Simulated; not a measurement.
# How long does CCSD(T) take for CH2BBrZn?

CH2BBrZn (SMILES [Br][Zn-]1[BH][CH+]1) has 6 atoms, and is taken here as neutral and with spin multiplicity 1. A run at the CCSD(T)/def2-SVP level (101 basis functions) finished in 12 s, on 1 thread of an Intel Xeon 6975P-C (Granite Rapids). Every run below took under a minute.

Neighbour distances include: Zn–Br 2.23 Å, Zn–C 1.94 Å, Zn–B 2.36 Å, B–C 1.36 Å. Single points, run with an electronic-structure code. Each one ran with 1 thread of an Intel Xeon 6975P-C (Granite Rapids).
- PBE0 (def2-TZVPD, 200 functions; also forces): 8.7 s; energy −4417.10768 hartree, HOMO–LUMO gap 5.67 eV, dipole 1.67 D
- MP2 (def2-TZVPP, 202 functions; 16 frozen orbitals): 6.3 s; energy −4415.33203 hartree, correlation energy −1.36409 hartree
- CCSD(T) (def2-SVP, 101 functions; 16 frozen orbitals): 12 s; energy −4414.16628 hartree, correlation energy −0.83089 hartree

No ratio to PBE0/def2-TZVPD is drawn for MP2/def2-TZVPP or CCSD(T)/def2-SVP, since the runs differ in settings.

The CCSD(T)/def2-SVP run was launched with `dft run input.yaml --threads 1 --pin off --max-ram 2610MiB --events-out events.jsonl --progress --plain --runs-dir runs`.

Each time is the wall time of a single run on a host shared with other jobs, which makes it rough. The program was a development build of December 2026, and later builds may differ in speed. Unless noted, its times include a search for a lower state from other starts. The results hold for the settings shown, and need not be converged.
